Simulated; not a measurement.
# C3H9InO2 at 11 levels of theory: results, times and hardware

C3H9InO2 (SMILES C[O][In]([CH3])[O]C) has 15 atoms, and is taken here as neutral and with spin multiplicity 1. A run at the CCSD(T)/def2-TZVPP level (331 basis functions) took 27 s, on one NVIDIA H100 GPU and 2 threads of an AMD EPYC 7R13 (Zen 3).

Neighbour distances: In–O 1.99 Å, In–C 2.12 Å, C–O 1.40 Å, C–H 1.09 to 1.10 Å. Single points, run with an electronic-structure code. Settings: core potential. Each run used one NVIDIA H100 GPU and 2 threads of an AMD EPYC 7R13 (Zen 3).

| Method | Basis | Energy (hartree) | Correlation energy (hartree) | HOMO–LUMO gap (eV) | Dipole (D) | Wall time | Notes |
| --- | --- | --- | --- | --- | --- | --- | --- |
| LDA | def2-TZVPP (331 functions) | −457.89534 | – | 3.71 | – | 6.0 s |  |
| BLYP-D4 | def2-TZVPP (331 functions) | −460.31612 | – | 3.75 | – | 3.6 s |  |
| B97M-V | def2-TZVPP (331 functions) | −460.38615 | – | 4.26 | – | 4.6 s |  |
| r²SCAN-D4 | def2-TZVPP (331 functions) | −460.35388 | – | 4.37 | 0.93 | 6.5 s | also forces |
| CAM-B3LYP-D4 | def2-TZVPP (331 functions) | −460.30083 | – | 8.53 | – | 10 s |  |
| HSE06-D4 | def2-TZVPP (331 functions) | −460.10953 | – | 5.43 | – | 7.5 s |  |
| PBE0-D4 | def2-TZVPP (331 functions) | −460.12569 | – | 6.20 | – | 4.5 s |  |
| B2PLYP | def2-TZVPP (331 functions) | −460.00536 | – | – | – | 4.8 s | 9 frozen orbitals |
| MP2 | def2-QZVPP (637 functions) | −459.46084 | −1.56068 | – | – | 11 s | 9 frozen orbitals |
| RPA@PBE | def2-TZVPP (331 functions) | −459.84099 | −2.04183 | – | – | 8.5 s | 9 frozen orbitals |
| CCSD(T) | def2-TZVPP (331 functions) | −459.26563 | −1.38065 | – | – | 27 s | 9 frozen orbitals |

No ratio to LDA/def2-TZVPP is drawn for the higher levels, because of different settings or a GPU on a shared host.

The CCSD(T)/def2-TZVPP run was launched with `dft run in.yaml --threads 2 --pin off --events-out ev --progress --plain --max-ram 32768MiB --backend cuda --devices 0, --max-vram 18GiB`.

Times are wall-clock times, each measured once on a shared host, where other jobs can slow it. Other jobs may have used the GPU too. The program was a development build of December 2026, and later builds may differ in speed. Unless noted, its times include a search for a lower state from other starts. The results hold for the settings shown, and need not be converged.
